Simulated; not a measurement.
What PBEsol and r²SCAN cost for Ga4As3N

The system is a periodic cell of composition Ga4As3N. A run at the r²SCAN level (64 atoms, 1×1×1 shifted k mesh) took 7.2 s, on one NVIDIA H100 GPU and 4 threads of an AMD EPYC 7R13 (Zen 3). Every run below took under a minute.

Cell: 64 atoms, space group P1, edges of 10.722 Å, angles of 90°, 19.26 Å³ per atom. Single point with forces, populations and analysis of states, run with an electronic-structure code. Settings: plane waves to 500 eV with PAW; a 1×1×1 shifted k mesh; no spin polarisation; symmetry off. r²SCAN took 7.2 s on one NVIDIA H100 GPU and 4 threads of an AMD EPYC 7R13 (Zen 3). Result: gap 0.97 eV, largest force 0.131 eV/Å.

Starting cell: 64 atoms, space group P1, edges of 10.739 Å, angles of 90°, 19.35 Å³ per atom. Relaxation of the atoms and part of the cell, computed with an electronic-structure code. Further output: populations. Settings: plane waves to 420 eV with PAW; a 1×1×1 shifted k mesh; no spin polarisation; symmetry off. PBEsol took 18 s on one NVIDIA H100 GPU and 4 threads of an AMD EPYC 7R13 (Zen 3). Result: relaxed volume 19.26 Å³/atom, gap 0.65 eV.

The r²SCAN run was launched with:
    dft run in.yaml --threads 4 --pin off --max-ram 38950MiB --runs-dir r --events-out ev --progress --plain --backend cuda --devices 0, --max-vram 37GiB

Times are wall-clock times, each measured once on a shared host, where other jobs can slow it. Other jobs may have used the GPU too. The times of the program are those of a development build of December 2026. Gaps are read on the k mesh, which can miss the band edges. Results belong to these settings; their convergence is not shown here.
